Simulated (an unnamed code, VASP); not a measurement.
# What PBE and r²SCAN cost for WIn2Se3

The system is a crystal of composition WIn2Se3. A run at the r²SCAN level (6 atoms, 6×10×6 k mesh) took 31 min in VASP, with 1 MPI rank on an AMD EPYC (Zen 5).

Starting cell: 6 atoms, space group Pm, edges of 6.252, 3.730 and 6.884 Å, angles of 90°, 93.1° and 90°, 26.72 Å³ per atom. Relaxation of cell and atoms, run with the unnamed code. Settings: plane waves to 420 eV with PAW; a 4×6×4 k mesh; no spin polarisation; PBE. Result: relaxed volume 26.62 Å³/atom, gap 0.21 eV.

Another cell: 6 atoms, space group Pm, edges of 6.512, 3.582 and 6.890 Å, angles of 90°, 95.7° and 90°, 26.65 Å³ per atom. Single point with forces and stress, run with VASP 6.6.1. Settings: plane waves to 550 eV with PAW (In_d, Se, W_sv); a 6×10×6 k mesh; no spin polarisation. r²SCAN took 31 min with 1 MPI rank on an AMD EPYC (Zen 5). Result: gap 0.34 eV, pressure −1.7 GPa, largest force 0.306 eV/Å.

The time of r²SCAN includes a first step with PBE, which took 8.1 min.

Each step of the r²SCAN run was launched with `mpirun -np 1 vasp_std > vasp.out`.

Each time is the wall time of a single run on a shared host, where other jobs can slow it. Gaps are read on the k mesh, which can miss the band edges. The results hold for the settings shown, and need not be converged.
